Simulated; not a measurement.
# Zr2S5: results and run times by method

Zr2S5 has 7 atoms, and is taken here with a charge of −1 and with spin multiplicity 2. A run at the RPA@PBE/def2-TZVPD level (310 basis functions) took 50 s, on 4 threads of an Arm Neoverse N1, building on an earlier run. Every run below took under five minutes.

Neighbour distances: Zr–Zr 2.82 Å, Zr–S 2.36 to 2.67 Å, S–S 2.16 Å. Single points, run with an electronic-structure code. Settings: def2-TZVPD (310 functions); unrestricted; no search from other starts; core potential; started from an earlier run. Each one ran with 4 threads of an Arm Neoverse N1.

| Method | Energy (hartree) | Correlation energy (hartree) | Wall time | Notes |
| --- | --- | --- | --- | --- |
| PBE-D4 | −2084.77813 | – | 26 s | also forces |
| revPBE-D4 | −2085.32100 | – | 24 s |  |
| r²SCAN-D4 | −2085.49921 | – | 62 s |  |
| HF | −2081.17058 | – | 39 s |  |
| PBE0-D4 | −2084.86767 | – | 51 s |  |
| B2PLYP | −2084.74472 | – | 63 s | 25 frozen orbitals |
| MP2 | −2082.66379 | −1.49321 | 47 s | 25 frozen orbitals |
| RPA@PBE | −2083.34745 | −2.31268 | 50 s | 25 frozen orbitals |

No ratio to PBE-D4 is drawn for the higher levels, since the runs differ in settings.

The RPA@PBE run was launched with `dft run in.yaml --threads 4 --pin off --events-out ev --progress --plain --max-ram 4787MiB`.

Times are wall-clock times, each measured once on a host shared with other jobs, which makes it rough. The times of the program are those of a development build of December 2026. Results belong to these settings; their convergence is not shown here.
